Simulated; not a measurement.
# The cost of calculations on C9H12S

C9H12S (SMILES CCSCc1ccccc1) has 22 atoms, and is taken here as neutral and with spin multiplicity 1. A run at the CCSD(T)/def2-TZVPP level (489 basis functions) finished in 51 s, on one NVIDIA H100 GPU and 5 threads of an AMD EPYC 7R13 (Zen 3). Every run below took under a minute.

Neighbour distances: C–S 1.81 Å, C–C 1.38 to 1.52 Å, C–H 1.08 to 1.09 Å. Single points, computed with an electronic-structure code. Hardware for each run: one NVIDIA H100 GPU and 5 threads of an AMD EPYC 7R13 (Zen 3).

| Method | Basis | Energy (hartree) | Correlation energy (hartree) | HOMO–LUMO gap (eV) | Dipole (D) | Wall time | Notes |
| --- | --- | --- | --- | --- | --- | --- | --- |
| BLYP-D4 | def2-TZVPP (489 functions) | −748.38847 | – | 3.71 | – | 5.5 s |  |
| revPBE-D4 | def2-TZVPP (489 functions) | −748.41407 | – | 3.74 | – | 7.5 s |  |
| B97M-V | def2-TZVPP (489 functions) | −748.44003 | – | 4.27 | – | 11 s |  |
| r²SCAN-D4 | def2-TZVPP (489 functions) | −748.28648 | – | 4.09 | 1.49 | 6.0 s | also forces |
| HSE06-D4 | def2-TZVPP (489 functions) | −747.94323 | – | 5.00 | – | 9.0 s |  |
| PBE0-D4 | def2-TZVPP (489 functions) | −747.97288 | – | 5.77 | – | 4.7 s |  |
| ωB97X-V | def2-TZVPP (489 functions) | −748.36091 | – | 10.18 | – | 17 s |  |
| B2PLYP | def2-TZVPP (489 functions) | −748.06744 | – | – | – | 18 s | 14 frozen orbitals |
| MP2 | def2-QZVPP (943 functions) | −747.25184 | −1.75773 | – | – | 22 s | 14 frozen orbitals |
| RPA@PBE | def2-TZVPP (489 functions) | −748.04967 | −2.67389 | – | – | 10 s | 14 frozen orbitals |
| CCSD(T) | def2-TZVPP (489 functions) | −747.26534 | −1.79743 | – | – | 51 s | 14 frozen orbitals |

No ratio to BLYP-D4/def2-TZVPP is drawn for the higher levels, because of different settings or a GPU on a shared host.

The CCSD(T)/def2-TZVPP run was launched with `dft run in.yaml --threads 5 --pin off --events-out ev --progress --plain --max-ram 66560MiB --backend cuda --devices 0, --max-vram 37GiB`.

Times are wall-clock times, each measured once on a shared host, where other jobs can slow it. Other jobs may have used the GPU too. The times of the program are those of a development build of December 2026. Unless noted, its times include a search for a lower state from other starts. Results belong to these settings; their convergence is not shown here.
